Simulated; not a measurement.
# How long does MP2 take for GaNH3Cl?

GaNH3Cl (SMILES [NH2][GaH][Cl]) has 6 atoms, and is taken here as neutral and with spin multiplicity 1. A geometry optimisation at the MP2/def2-SVPD level (109 basis functions) needed 36 s, on 1 thread of an Arm Neoverse V2. Every run below took under a minute.

Neighbour distances at the start: Ga–Cl 2.18 Å, Ga–N 1.82 Å, Ga–H 1.55 Å, N–H 1.02 Å. Geometry optimisations, computed with an electronic-structure code. Settings: def2-SVPD (109 functions).
- PBE0-D4: 15 s on 1 thread of an Intel Xeon 6975P-C (Granite Rapids); energy −2440.80099 hartree, dipole 2.75 D
- MP2: 36 s on 1 thread of an Arm Neoverse V2; energy −2439.15202 hartree, correlation energy −0.54802 hartree

No cost ratio is given, since the runs differ in hardware.

Neighbour distances at the start: Ga–Cl 2.24 Å, Ga–N 1.93 Å, Ga–H 1.57 Å, N–H 1.06 Å. Geometry optimisations, computed with an electronic-structure code. Settings: def2-SVP (79 functions).
- PBE-D4: 32 s on 1 thread of an Arm Neoverse V1; energy −2440.69886 hartree, dipole 2.69 D
- HF: 12 s on 2 threads of an Arm Neoverse V1; energy −2438.58856 hartree, dipole 2.76 D

No cost ratio is given, since the runs differ in hardware.

The MP2/def2-SVPD run was launched with `dft run input.yaml --threads 1 --pin off --max-ram 2560MiB --backend cpu --events-out ev --progress --plain --runs-dir out`.

Times are wall-clock times, each measured once on a host shared with other jobs, which makes it rough. The program was a development build of December 2026, and later builds may differ in speed. Unless noted, its times include a search for a lower state from other starts. The results hold for the settings shown, and need not be converged.
